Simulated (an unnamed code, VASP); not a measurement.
# Timings for AlBAs2: PBE, HSE06 and more

The system is a crystal of composition AlBAs2. A run at the HSE06 level (8 atoms, 4×4×2 k mesh) took 1.9 min in the unnamed code, on 4 threads of an Arm Neoverse V1.

Cell: 8 atoms, space group Cm, edges of 6.353, 6.353 and 6.542 Å, angles of 98.8°, 98.8° and 33.5°, 18.00 Å³ per atom. Single points with forces, stress and bands on a path, run with the unnamed code. Settings: no spin polarisation. Each one ran with 4 threads of an Arm Neoverse V1.
- PBE (plane waves to 420 eV with PAW; 8×8×4 mesh): 19 s; gap 0.71 eV, pressure 1.8 GPa, largest force 0.159 eV/Å
- r²SCAN (plane waves to 500 eV with PAW; 8×8×4 mesh; also fields on a grid): 38 s; gap 1.01 eV, pressure 0.0 GPa, largest force 0.005 eV/Å
- HSE06 (plane waves to 420 eV with PAW; 4×4×2 mesh): 1.9 min; gap 1.34 eV, pressure −0.4 GPa, largest force 0.139 eV/Å
- PBE0 (plane waves to 420 eV with PAW; 4×4×2 mesh; also fields on a grid): 2.0 min; gap 2.01 eV, pressure −0.6 GPa, largest force 0.132 eV/Å

No ratio to PBE is drawn for r²SCAN, HSE06 or PBE0, since the runs differ in settings.

Starting cell: 8 atoms, space group Cm, edges of 6.388, 6.388 and 6.590 Å, angles of 98.7°, 98.7° and 33.5°, 18.33 Å³ per atom. Relaxation of cell and atoms, run with VASP 6.6.1. Settings: plane waves to 550 eV with PAW (Al, As, B); a 6×6×4 k mesh; no spin polarisation; r²SCAN. Result: relaxed volume 18.00 Å³/atom, gap 1.01 eV.

The HSE06 run was launched with `dft run input.yaml --threads 4 --pin off --max-ram 6451MiB --backend cpu --events-out ev --progress --plain --runs-dir out`.

Each time is the wall time of a single run on a host shared with other jobs, which makes it rough. The unnamed code was a development build of December 2026, and later builds may differ in speed. Gaps are read on the k mesh, which can miss the band edges. Results belong to these settings; their convergence is not shown here.
